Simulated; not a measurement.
# The cost of calculations on C5H7FOSe

C5H7FOSe (SMILES FCC1=COCC[Se]1) has 15 atoms, and is taken here as neutral and with spin multiplicity 1. A run at the CCSD(T)/def2-SVP level (165 basis functions) finished in 1.7 min, on 4 threads of an Arm Neoverse V1.

Neighbour distances include: C–Se 1.92 to 1.97 Å, C–F 1.39 Å, C–O 1.35 to 1.42 Å, C–C 1.35 to 1.52 Å. Single points, computed with an electronic-structure code. Each one ran with 4 threads of an Arm Neoverse V1.

| Method | Basis | Energy (hartree) | Correlation energy (hartree) | Wall time | Notes |
| --- | --- | --- | --- | --- | --- |
| MP2 | def2-TZVPP (363 functions) | −2769.23770 | −1.57486 | 17 s | 16 frozen orbitals |
| CCSD(T) | def2-SVP (165 functions) | −2768.29931 | −1.36627 | 1.7 min | 16 frozen orbitals |

No ratio is drawn from the two times, since the runs differ in settings.

Another geometry was used too. Neighbour distances include: C–Se 1.92 to 1.96 Å, C–F 1.38 Å, C–O 1.35 to 1.41 Å, C–C 1.33 to 1.52 Å. Single point, computed with an electronic-structure code. Settings: def2-SVP (165 functions); no search from other starts. r²SCAN-D4 took 2.8 s on 4 threads of an Arm Neoverse V1. Result: energy −2770.55293 hartree.

The CCSD(T)/def2-SVP run was launched with `dft run input.yaml --threads 4 --pin off --max-ram 7830MiB --events-out events.jsonl --progress --plain --runs-dir runs`.

Each time is the wall time of a single run on a shared host, where other jobs can slow it. The program was a development build of December 2026, and later builds may differ in speed. Unless noted, its times include a search for a lower state from other starts. The results hold for the settings shown, and need not be converged.
